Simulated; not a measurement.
# How long does r²SCAN take for GeSi2H4F?

GeSi2H4F (SMILES F[SiH2][SiH]=[GeH]) has 8 atoms, and is taken here as neutral and with spin multiplicity 2. A run at the r²SCAN-D4/def2-SVP level (102 basis functions) took 3.6 s, on 2 threads of an Intel Xeon Platinum 8259CL (Cascade Lake). Every run below took under ten seconds.

Neighbour distances include: Ge–Si 2.33 Å, Si–Si 2.30 Å, Si–F 1.63 Å, Ge–H 1.62 Å. Single points, run with an electronic-structure code. Settings: unrestricted. Each one ran with 2 threads of an Intel Xeon Platinum 8259CL (Cascade Lake).
- r²SCAN-D4 (def2-SVP, 102 functions; no search from other starts): 3.6 s; energy −2757.59036 hartree
- HF (STO-3G, 45 functions): 1.6 s; energy −2723.23755 hartree

No cost ratio is given, since the runs differ in settings.

The r²SCAN-D4/def2-SVP run was launched with `dft run input.yaml --threads 2 --pin off --max-ram 4350MiB --events-out events.jsonl --progress --plain --runs-dir runs`.

Times are wall-clock times, each measured once on a host shared with other jobs, which makes it rough. The program was a development build of December 2026, and later builds may differ in speed. Unless noted, its times include a search for a lower state from other starts. The results hold for the settings shown, and need not be converged.
